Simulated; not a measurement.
# Zn10S10 at 3 levels of theory: results, times and hardware

The system is a slab of composition Zn10S10. A run at the HSE06 level (20 atoms, 6×4×1 k mesh) took 12 min, on 4 threads of an Arm Neoverse V2.

Cell: 20 atoms, edges of 3.846, 6.305 and 28.431 Å, angles of 90°. Single points, computed with an electronic-structure code. Settings: plane waves to 420 eV with PAW (an earlier set); no spin polarisation. Each run used 4 threads of an Arm Neoverse V2.
- PBE (12×8×1 mesh; also forces): 2.2 min; gap 2.15 eV, largest force 0.007 eV/Å
- HSE06 (6×4×1 mesh; also fields on a grid): 12 min; gap 3.31 eV

No cost ratio is given, since the runs differ in settings.

Another structure of this composition, at the start: 20 atoms, edges of 3.793, 6.219 and 28.235 Å, angles of 90°. Relaxation of the atoms, computed with an electronic-structure code. Settings: plane waves to 500 eV with PAW (an earlier set); a 5×4×1 k mesh; no spin polarisation. r²SCAN+rVV10 took 3.5 min on 4 threads of an Intel Xeon 6975P-C (Granite Rapids). Result: gap 2.76 eV.

The HSE06 run was launched with `dft run input.yaml --threads 4 --pin off --max-ram 10240MiB --backend cpu --events-out ev --progress --plain --runs-dir out`.

Times are wall-clock times, each measured once on a host shared with other jobs, which makes it rough. The times of the program are those of a development build of December 2026. Gaps lie between the cell's highest filled and lowest empty level on the k mesh. The results hold for the settings shown, and need not be converged.
